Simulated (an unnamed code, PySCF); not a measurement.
How long does CCSD(T) take for C5H6O?

C5H6O (SMILES OC1=CC=CC1) has 12 atoms, and is taken here as neutral and with spin multiplicity 1. A run at the CCSD(T)/def2-SVP level (114 basis functions) took 29 s in the unnamed code, on 2 threads of an Intel Xeon at 2.5 GHz (Skylake/Cascade Lake).

Neighbour distances: C–O 1.34 Å, C–C 1.35 to 1.50 Å, O–H 0.96 Å, C–H 1.09 to 1.11 Å. Single points, computed with the unnamed code. Each run used 2 threads of an Intel Xeon at 2.5 GHz (Skylake/Cascade Lake).

Method   Basis                       Energy (hartree)  Correlation energy (hartree)  Wall time  Notes
MP2      def2-TZVPP (270 functions)  −268.79106        −1.03713                      20 s       6 frozen orbitals
CCSD(T)  def2-SVP (114 functions)    −268.36998        −0.92049                      29 s       6 frozen orbitals

No cost ratio is given, since the runs differ in settings.

Another geometry was used too. Neighbour distances: C–O 1.36 Å, C–C 1.34 to 1.50 Å, O–H 0.96 Å, C–H 1.07 to 1.09 Å. NMR calculation, run with PySCF 2.14.0 (with in-house routines). Settings: pcSseg-1 (132 functions); density fitting; continuum solvent, methanol; mPW1PW91. Result: mean C shielding 68.0 ppm, mean H shielding 26.73 ppm, HOMO–LUMO gap 5.60 eV.

Neighbour distances: C–O 1.36 Å, C–C 1.34 to 1.50 Å, O–H 0.96 Å, C–H 1.07 to 1.09 Å. Single point, run with the unnamed code. Settings: def2-SVP (114 functions); no search from other starts. r²SCAN-D4 took 4.2 s on 2 threads of an Intel Xeon at 2.5 GHz (Skylake/Cascade Lake). Result: energy −268.96973 hartree, HOMO–LUMO gap 3.83 eV.

The CCSD(T)/def2-SVP run was launched with:
    dft run input.yaml --threads 2 --pin off --max-ram 5220MiB --events-out events.jsonl --progress --plain --runs-dir runs

Times are wall-clock times, each measured once on a shared host, where other jobs can slow it. The unnamed code was a development build of December 2026, and later builds may differ in speed. Unless noted, its times include a search for a lower state from other starts. The results hold for the settings shown, and need not be converged.
